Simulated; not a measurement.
The cost of calculations on B2H4SO

B2H4SO has 8 atoms, and is taken here as neutral and with spin multiplicity 1. A run at the B3LYP-D4/def2-TZVPP level (191 basis functions) finished in 4.7 s, on 2 threads of an Arm Neoverse N1.

Neighbour distances: B–S 1.81 Å, B–O 1.28 to 1.36 Å, S–H 1.37 to 1.39 Å, B–H 1.19 Å. Single points, run with an electronic-structure code. Settings: def2-TZVPP (191 functions). Hardware for each run: 2 threads of an Arm Neoverse N1.

Method     Energy (hartree)  HOMO–LUMO gap (eV)  Wall time
PBE-D4     −525.18359        –                   3.5 s
r²SCAN-D4  −525.40997        –                   7.5 s
B3LYP-D4   −525.54675        –                   4.7 s
PBE0-D4    −525.21077        2.40                4.8 s
ωB97M-V    −525.40938        –                   16 s

At the same numerical settings on the same kind of machine, r²SCAN-D4 took about 2.1 times as long as PBE-D4, and ωB97M-V about 4.4 times.

The B3LYP-D4 run was launched with:
    dft run in.yaml --threads 2 --pin off --events-out ev --progress --plain --max-ram 4352MiB

Each time is the wall time of a single run on a shared host, where other jobs can slow it. The program was a development build of December 2026, and later builds may differ in speed. Unless noted, its times include a search for a lower state from other starts. The results hold for the settings shown, and need not be converged.
